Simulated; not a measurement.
The cost of calculations on SiSe2

SiSe2 has 3 atoms, and is taken here with a charge of +1 and with spin multiplicity 2. A run at the CCSD(T)/def2-TZVPP level (138 basis functions) finished in 26 s, on 4 threads of an Arm Neoverse V2, building on an earlier run. Every run below took under a minute.

Neighbour distances: Si–Se 2.08 Å. Single points, computed with an electronic-structure code. Settings: unrestricted; no search from other starts; started from an earlier run. Each one ran with 4 threads of an Arm Neoverse V2.

Method      Basis                       Energy (hartree)  Correlation energy (hartree)  Wall time  Notes
PBE-D4      def2-TZVP (133 functions)   −5091.46717       –                             12 s       also forces
B97M-V      def2-TZVP (133 functions)   −5091.36905       –                             40 s
r²SCAN-D4   def2-TZVP (133 functions)   −5092.27251       –                             12 s
PBE0-D4     def2-TZVP (133 functions)   −5091.63023       –                             20 s
r²SCANh-D4  def2-TZVP (133 functions)   −5092.26069       –                             15 s
CCSD(T)     def2-TZVPP (138 functions)  −5088.99742       −0.63269                      26 s       23 frozen orbitals

No ratio to PBE-D4/def2-TZVP is drawn for the higher levels, since the runs differ in settings. ⟨S²⟩ of the unrestricted determinant reaches 1.10, against 0.75 for a pure spin state.

The CCSD(T)/def2-TZVPP run was launched with:
    dft run in.yaml --threads 4 --pin off --events-out ev --progress --plain --max-ram 3916MiB

Times are wall-clock times, each measured once on a shared host, where other jobs can slow it. The times of the program are those of a development build of December 2026. Results belong to these settings; their convergence is not shown here.
